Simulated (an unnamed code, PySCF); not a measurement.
# The cost of calculations on C6H10

C6H10 (SMILES C#CCCCC) has 16 atoms, and is taken here as neutral and with spin multiplicity 1. A run at the CCSD(T)/def2-TZVPP level (326 basis functions) needed 13 s in the unnamed code, on one NVIDIA H100 GPU and 2 threads of an AMD EPYC 7R13 (Zen 3).

Neighbour distances: C–C 1.20 to 1.53 Å, C–H 1.06 to 1.10 Å. Single points, run with the unnamed code. Each one ran with one NVIDIA H100 GPU and 2 threads of an AMD EPYC 7R13 (Zen 3).

| Method | Basis | Energy (hartree) | Correlation energy (hartree) | HOMO–LUMO gap (eV) | Dipole (D) | Wall time | Notes |
| --- | --- | --- | --- | --- | --- | --- | --- |
| LDA | def2-TZVPP (326 functions) | −232.45150 | – | 6.37 | – | 2.1 s |  |
| BLYP-D4 | def2-TZVPP (326 functions) | −234.57718 | – | 6.34 | – | 2.7 s |  |
| B97M-V | def2-TZVPP (326 functions) | −234.68816 | – | 6.89 | – | 3.6 s |  |
| r²SCAN-D4 | def2-TZVPP (326 functions) | −234.53130 | – | 7.05 | 0.81 | 3.1 s | also forces |
| HSE06-D4 | def2-TZVPP (326 functions) | −234.37830 | – | 7.78 | – | 2.8 s |  |
| PBE0-D4 | def2-TZVPP (326 functions) | −234.39380 | – | 8.56 | – | 4.1 s |  |
| ωB97X-V | def2-TZVPP (326 functions) | −234.61280 | – | 12.91 | – | 4.1 s |  |
| B2PLYP | def2-TZVPP (326 functions) | −234.45859 | – | – | – | 4.3 s | 6 frozen orbitals |
| MP2 | def2-QZVPP (642 functions) | −234.13321 | −1.06512 | – | – | 6.0 s | 6 frozen orbitals |
| RPA@PBE | def2-TZVPP (326 functions) | −234.66750 | −1.66280 | – | – | 4.3 s | 6 frozen orbitals |
| CCSD(T) | def2-TZVPP (326 functions) | −234.15796 | −1.10040 | – | – | 13 s | 6 frozen orbitals |

No ratio to LDA/def2-TZVPP is drawn for the higher levels, because of different settings or a GPU on a shared host. A busy host probably lengthened the run of PBE0-D4/def2-TZVPP.

Another geometry was used too. Neighbour distances: C–C 1.20 to 1.53 Å, C–H 1.05 to 1.09 Å. Single points, run with PySCF 2.14.0. Settings: 6-31G* (104 functions). Hardware for each run: 1 thread of an Intel Xeon at 2.7 GHz.

| Method | Energy (hartree) | Correlation energy (hartree) | HOMO–LUMO gap (eV) | Dipole (D) | Notes |
| --- | --- | --- | --- | --- | --- |
| PBE | −234.24519 | – | 6.80 | 0.64 |  |
| r²SCAN | −234.42420 | – | 7.34 | 0.65 |  |
| PBE0 | −234.29063 | – | 9.15 | 0.62 |  |
| B2PLYP | −234.28720 | – | – | – | 6 frozen orbitals |
| CCSD(T) | −233.81900 | −0.85304 | – | – | 6 frozen orbitals |

The CCSD(T)/def2-TZVPP run was launched with `dft run in.yaml --threads 2 --pin off --events-out ev --progress --plain --max-ram 22528MiB --backend cuda --devices 0, --max-vram 18GiB`.

Each time is the wall time of a single run on a shared host, where other jobs can slow it. Other jobs may have used the GPU too. The times of the unnamed code are those of a development build of December 2026. Unless noted, its times include a search for a lower state from other starts. Results belong to these settings; their convergence is not shown here.
